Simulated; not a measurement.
# How long does PBE0 take for Mg2N2H6?

Mg2N2H6 has 10 atoms, and is taken here with a charge of +1 and with spin multiplicity 2. A run at the PBE0-D4/def2-TZVP level (162 basis functions) took 3.0 s, on 4 threads of an Arm Neoverse V2, building on an earlier run. Every run below took under ten seconds.

Neighbour distances: Mg–Mg 2.99 Å, Mg–N 2.09 Å, Mg–H 1.72 Å, N–H 1.02 Å. Single points, run with an electronic-structure code. Settings: def2-TZVP (162 functions); unrestricted; no search from other starts; started from an earlier run. Each one ran with 4 threads of an Arm Neoverse V2.

| Method | Energy (hartree) | Wall time |
| --- | --- | --- |
| PBE-D4 | −512.71641 | 1.9 s |
| r²SCAN-D4 | −512.98697 | 4.2 s |
| PBE0-D4 | −512.74760 | 3.0 s |

No ratio to PBE-D4 is drawn for r²SCAN-D4 or PBE0-D4, because of a start from an earlier run.

The PBE0-D4 run was launched with `dft run in.yaml --threads 4 --pin off --events-out ev --progress --plain --max-ram 3916MiB`.

Times are wall-clock times, each measured once on a host shared with other jobs, which makes it rough. The program was a development build of December 2026, and later builds may differ in speed. The results hold for the settings shown, and need not be converged.
